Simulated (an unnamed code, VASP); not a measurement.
# The cost of calculations on W3Si6

The system is a slab of composition W3Si6. A run at the r²SCAN level (9 atoms, 11×11×1 k mesh) finished in 25 min in VASP, with 1 MPI rank on a virtual AMD Turin.

Cell: 9 atoms, edges of 3.211, 3.211 and 25.383 Å, angles of 90°. Single points with forces and stress, run with VASP 6.6.1. Settings: plane waves to 520 eV with PAW (Si, W_sv); an 11×11×1 k mesh; no spin polarisation. Each one ran with 1 MPI rank on a virtual AMD Turin.

| Method | Gap (eV) | Largest force (eV/Å) | Wall time |
| --- | --- | --- | --- |
| PBE | none | 0.517 | 6.0 min |
| r²SCAN | none | 0.446 | 25 min |

No ratio is drawn from the two times, because of possibly different loads on the hosts. The time of r²SCAN includes a first step with PBE, which took 4.7 min. A busy host probably lengthened the runs of PBE and r²SCAN.

Another structure of this composition, at the start: 9 atoms, edges of 3.209, 7.822 and 17.209 Å, angles of 90°. Relaxation of the atoms, run with the unnamed code. Further output: fields on a grid. Settings: plane waves to 500 eV with PAW (an earlier set); a 12×6×1 k mesh; no spin polarisation. r²SCAN result: no gap.

Each step of the r²SCAN (VASP) run was launched with `mpirun -np 1 vasp_std > vasp.out`.

Each time is the wall time of a single run on a host shared with other jobs, which makes it rough. The results hold for the settings shown, and need not be converged.
